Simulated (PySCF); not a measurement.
# The cost of calculations on C6H6O

C6H6O (SMILES O=C1C=CC=CC1) has 13 atoms, and is taken here as neutral and with spin multiplicity 3, which need not be its ground state. A run at the B2PLYP/6-31G* level (110 basis functions) finished in 2.0 min in PySCF, on 1 thread of an Intel Xeon Platinum 8175M (Skylake). Every run below took under five minutes.

Neighbour distances: C–O 1.22 Å, C–C 1.34 to 1.52 Å, C–H 1.08 to 1.10 Å. Single points, run with PySCF 2.14.0. Settings: unrestricted. Hardware for each run: 1 thread of an Intel Xeon Platinum 8175M (Skylake).

| Method | Basis | Energy (hartree) | Dipole (D) | Wall time | Notes |
| --- | --- | --- | --- | --- | --- |
| TPSS | 6-31G* (110 functions) | −307.39436 | 3.23 | 3.7 min |  |
| r²SCAN | 6-31G* (110 functions) | −307.16714 | 3.51 | 3.8 min |  |
| HF | 3-21G (75 functions) | −303.75473 | 2.84 | 2.2 s |  |
| B3LYP | 6-31G* (110 functions) | −307.33889 | 3.59 | 2.0 min |  |
| M06-2X | 6-31G* (110 functions) | −307.19239 | 3.64 | 3.5 min |  |
| PBE0 | 6-31G* (110 functions) | −306.98395 | 3.56 | 1.8 min |  |
| B2PLYP | 6-31G* (110 functions) | −306.99814 | – | 2.0 min | 7 frozen orbitals |

At the same numerical settings on the same kind of machine, PBE0/6-31G* took about 0.48 times as long as TPSS/6-31G*, and B2PLYP/6-31G* about 0.55 times. A ratio under one can come from fewer iterations or a quieter host. ⟨S²⟩ of the unrestricted determinant reaches 2.29, against 2.00 for a pure spin state.

The B2PLYP/6-31G* run was launched with `OMP_NUM_THREADS=1 python run.py`.

Each time is the wall time of a single run on a host shared with other jobs, which makes it rough. The results hold for the settings shown, and need not be converged.
